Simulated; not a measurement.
# MoCl2F4 at 3 levels of theory: results, times and hardware

MoCl2F4 (SMILES [F][Mo]([F])([F])([F])([Cl])[Cl]) has 7 atoms, and is taken here as neutral and with spin multiplicity 3, which need not be its ground state. A run at the CCSD(T)/def2-SVP level (123 basis functions) took 4.4 min, on 2 threads of an Arm Neoverse V1. Every run below took under five minutes.

Neighbour distances: Mo–Cl 2.23 to 2.87 Å, Mo–F 1.81 to 1.87 Å. Single points, run with an electronic-structure code. Settings: unrestricted; core potential. Hardware for each run: 2 threads of an Arm Neoverse V1.
- MP2 (def2-TZVPP, 264 functions; 14 frozen orbitals): 3.7 min; energy −1386.50004 hartree, correlation energy −1.88786 hartree
- CCSD(T) (def2-SVP, 123 functions; 14 frozen orbitals): 4.4 min; energy −1385.16535 hartree, correlation energy −1.41620 hartree

No cost ratio is given, since the runs differ in settings.

Another geometry was used too. Neighbour distances: Mo–Cl 2.27 Å, Mo–F 1.83 Å. Single point, computed with an electronic-structure code. Settings: def2-SVPD (180 functions); unrestricted; core potential. PBE0 took 83 s on 2 threads of an Arm Neoverse V1. Result: energy −1386.81513 hartree.

The CCSD(T)/def2-SVP run was launched with `dft run input.yaml --threads 2 --pin off --max-ram 5220MiB --events-out events.jsonl --progress --plain --runs-dir runs`.

Each time is the wall time of a single run on a shared host, where other jobs can slow it. The program was a development build of December 2026, and later builds may differ in speed. Unless noted, its times include a search for a lower state from other starts. The results hold for the settings shown, and need not be converged.
